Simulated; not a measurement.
# Timings for Si4H6: PBE, PBE0 and more

Si4H6 has 10 atoms, and is taken here with a charge of −1 and with spin multiplicity 2. A run at the PBE0-D4/def2-TZVPD level (226 basis functions) finished in 8.0 s, on 4 threads of an Arm Neoverse V2, building on an earlier run.

Neighbour distances: Si–Si 2.17 to 2.38 Å, Si–H 1.50 to 1.51 Å. Single points, computed with an electronic-structure code. Settings: def2-TZVPD (226 functions); unrestricted; no search from other starts; started from an earlier run. Hardware for each run: 4 threads of an Arm Neoverse V2.
- PBE-D4: 4.6 s; energy −1161.00026 hartree
- r²SCAN-D4: 10 s; energy −1161.48246 hartree
- PBE0-D4: 8.0 s; energy −1161.11034 hartree

No ratio to PBE-D4 is drawn for r²SCAN-D4 or PBE0-D4, because of a start from an earlier run. The highest filled level lies above zero in at least one run, where the extra charge is then held only by the finite basis.

The PBE0-D4 run was launched with `dft run in.yaml --threads 4 --pin off --events-out ev --progress --plain --max-ram 3916MiB`.

Each time is the wall time of a single run on a shared host, where other jobs can slow it. The program was a development build of December 2026, and later builds may differ in speed. Results belong to these settings; their convergence is not shown here.
